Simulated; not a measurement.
# C2H5BClGa at 2 levels of theory: results, times and hardware

C2H5BClGa has 10 atoms, and is taken here as neutral and with spin multiplicity 1. A run at the r²SCAN-D4/def2-SVP level (117 basis functions) finished in 2.5 s, on 2 threads of an Arm Neoverse V1.

Neighbour distances include: Ga–Cl 2.41 Å, Ga–C 2.34 Å, C–Cl 1.84 Å, C–C 1.50 Å. Single points, run with an electronic-structure code. Each run used 2 threads of an Arm Neoverse V1.
- r²SCAN-D4 (def2-SVP, 117 functions; no search from other starts): 2.5 s; energy −2488.53282 hartree
- HF (STO-3G, 47 functions): 1.6 s; energy −2457.47705 hartree

No ratio is drawn from the two times, since the runs differ in settings.

The r²SCAN-D4/def2-SVP run was launched with `dft run input.yaml --threads 2 --pin off --max-ram 4350MiB --events-out events.jsonl --progress --plain --runs-dir runs`.

Times are wall-clock times, each measured once on a shared host, where other jobs can slow it. The times of the program are those of a development build of December 2026. Unless noted, its times include a search for a lower state from other starts. The results hold for the settings shown, and need not be converged.
